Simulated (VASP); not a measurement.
# KPd2Se2I: results and run times by method

The system is a crystal of composition KPd2Se2I. A run at the r²SCAN level (6 atoms, 6×6×8 k mesh) took 42 min in VASP, with 1 MPI rank on an Intel Xeon (Emerald Rapids).

Cell: 6 atoms, space group Cmmm, edges of 10.021, 10.021 and 3.686 Å, angles of 90°, 90° and 147.9°, 32.82 Å³ per atom. Single points with forces and stress, computed with VASP 6.6.1. Settings: a 6×6×8 k mesh; no spin polarisation.
- PBE (plane waves to 520 eV with PAW (I, K_sv, Pd, Se); also fields on a grid): 11 min with 1 MPI rank on an AMD EPYC (Zen 5); no gap, pressure 0.0 GPa, largest force 0.007 eV/Å
- r²SCAN (plane waves to 550 eV with PAW (I, K_sv, Pd, Se)): 42 min with 1 MPI rank on an Intel Xeon (Emerald Rapids); no gap, pressure −1.0 GPa, largest force 0.106 eV/Å

No ratio is drawn from the two times, since the runs differ in hardware and settings. The time of r²SCAN includes a first step with PBE, which took 13 min.

Each step of the r²SCAN run was launched with `mpirun -np 1 vasp_std > vasp.out`.

Each time is the wall time of a single run on a host shared with other jobs, which makes it rough. Results belong to these settings; their convergence is not shown here.
